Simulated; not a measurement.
# How long does r²SCAN take for CH6B2Zn?

CH6B2Zn has 10 atoms, and is taken here as neutral and with spin multiplicity 1. A run at the r²SCAN-D4/def2-SVP level (103 basis functions) needed 2.1 s, on 2 threads of an Arm Neoverse V1. Every run below took under ten seconds.

Neighbour distances: B–C 1.39 to 1.54 Å, Zn–H 1.50 to 1.51 Å, C–H 1.08 Å, B–H 1.15 to 1.17 Å. No bond of normal length joins CH4B2 and ZnH2, which come within 2.59 Å. Single points, run with an electronic-structure code. Hardware for each run: 2 threads of an Arm Neoverse V1.

| Method | Basis | Energy (hartree) | Wall time | Notes |
| --- | --- | --- | --- | --- |
| r²SCAN-D4 | def2-SVP (103 functions) | −1870.28955 | 2.1 s | no search from other starts |
| HF | STO-3G (39 functions) | −1846.69847 | 1.4 s |  |

No cost ratio is given, since the runs differ in settings.

The r²SCAN-D4/def2-SVP run was launched with `dft run input.yaml --threads 2 --pin off --max-ram 4350MiB --events-out events.jsonl --progress --plain --runs-dir runs`.

Each time is the wall time of a single run on a host shared with other jobs, which makes it rough. The program was a development build of December 2026, and later builds may differ in speed. Unless noted, its times include a search for a lower state from other starts. The results hold for the settings shown, and need not be converged.
